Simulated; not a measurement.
# The cost of calculations on Si32C31N

The system is a supercell of composition Si32C31N with a charge of +1 per cell. A run at the HSE06 level (64 atoms, 1×1×1 shifted k mesh) needed 7.1 s, on one NVIDIA GB200 GPU and 8 threads of an Arm Neoverse V2. Every run below took under ten seconds.

Cell: 64 atoms, edges of 8.714 Å, angles of 90°, 10.34 Å³ per atom. Single points with forces, populations and analysis of states, computed with an electronic-structure code. Settings: a 1×1×1 shifted k mesh; no spin polarisation; symmetry off. Each one ran with one NVIDIA GB200 GPU and 8 threads of an Arm Neoverse V2.

| Method | Basis | Gap (eV) | Largest force (eV/Å) | Wall time |
| --- | --- | --- | --- | --- |
| r²SCAN | PAW, 500 eV | 2.77 | 0.043 | 2.4 s |
| HSE06 | PAW, 420 eV | 3.33 | 0.031 | 7.1 s |

No cost ratio is given, since the runs differ in settings.

The HSE06 run was launched with `dft run in.yaml --threads 8 --pin off --max-ram 118750MiB --runs-dir r --events-out ev --progress --plain --backend cuda --devices 0, --max-vram 170GiB`.

Times are wall-clock times, each measured once on a shared host, where other jobs can slow it. Other jobs may have used the GPU too. The program was a development build of December 2026, and later builds may differ in speed. Gaps lie between the cell's highest filled and lowest empty level on the k mesh. The 1×1×1 mesh is coarse, and a denser one would cost more. Results belong to these settings; their convergence is not shown here.
